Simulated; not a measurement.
# What r²SCAN and CCSD(T) cost for C3H6O3S2

C3H6O3S2 (SMILES O=S(=O)(O)C1CCS1) has 14 atoms, and is taken here as neutral and with spin multiplicity 1. A run at the CCSD(T)/def2-SVP level (150 basis functions) took 42 s, on 4 threads of an Arm Neoverse V1. Every run below took under a minute.

Neighbour distances include: S–O 1.47 to 1.66 Å, C–S 1.84 to 1.87 Å, C–C 1.54 Å, O–H 0.99 Å. Single points, run with an electronic-structure code. Hardware for each run: 4 threads of an Arm Neoverse V1.

| Method | Basis | Energy (hartree) | Correlation energy (hartree) | Wall time | Notes |
| --- | --- | --- | --- | --- | --- |
| MP2 | def2-TZVPP (354 functions) | −1138.43625 | −1.59202 | 12 s | 16 frozen orbitals |
| CCSD(T) | def2-SVP (150 functions) | −1137.43862 | −1.34549 | 42 s | 16 frozen orbitals |

No cost ratio is given, since the runs differ in settings.

Another geometry was used too. Neighbour distances include: S–O 1.42 to 1.61 Å, C–S 1.80 to 1.83 Å, C–C 1.52 to 1.53 Å, O–H 0.96 Å. Single point, computed with an electronic-structure code. Settings: def2-SVP (150 functions); no search from other starts. r²SCAN-D4 took 2.2 s on 4 threads of an Arm Neoverse V1. Result: energy −1139.16181 hartree.

The CCSD(T)/def2-SVP run was launched with `dft run input.yaml --threads 4 --pin off --max-ram 7830MiB --events-out events.jsonl --progress --plain --runs-dir runs`.

Each time is the wall time of a single run on a shared host, where other jobs can slow it. The program was a development build of December 2026, and later builds may differ in speed. Unless noted, its times include a search for a lower state from other starts. The results hold for the settings shown, and need not be converged.
